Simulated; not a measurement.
# The cost of calculations on C4H5BrO2

C4H5BrO2 (SMILES BrC1=COCOC1) has 12 atoms, and is taken here as neutral and with spin multiplicity 1. A run at the r²SCAN-D4/def2-SVP level (141 basis functions) finished in 1.6 s, on 4 threads of an Arm Neoverse V2. Every run below took under ten seconds.

Neighbour distances: C–Br 1.89 Å, C–O 1.36 to 1.42 Å, C–C 1.33 to 1.50 Å, C–H 1.08 to 1.11 Å. Single points, run with an electronic-structure code. Each run used 4 threads of an Arm Neoverse V2.
- r²SCAN-D4 (def2-SVP, 141 functions; no search from other starts): 1.6 s; energy −2879.28281 hartree
- HF (STO-3G, 53 functions): 0.18 s; energy −2844.86747 hartree

No ratio is drawn from the two times, since the runs differ in settings.

The r²SCAN-D4/def2-SVP run was launched with `dft run input.yaml --threads 4 --pin off --max-ram 7830MiB --events-out events.jsonl --progress --plain --runs-dir runs`.

Each time is the wall time of a single run on a host shared with other jobs, which makes it rough. The times of the program are those of a development build of December 2026. Unless noted, its times include a search for a lower state from other starts. The results hold for the settings shown, and need not be converged.
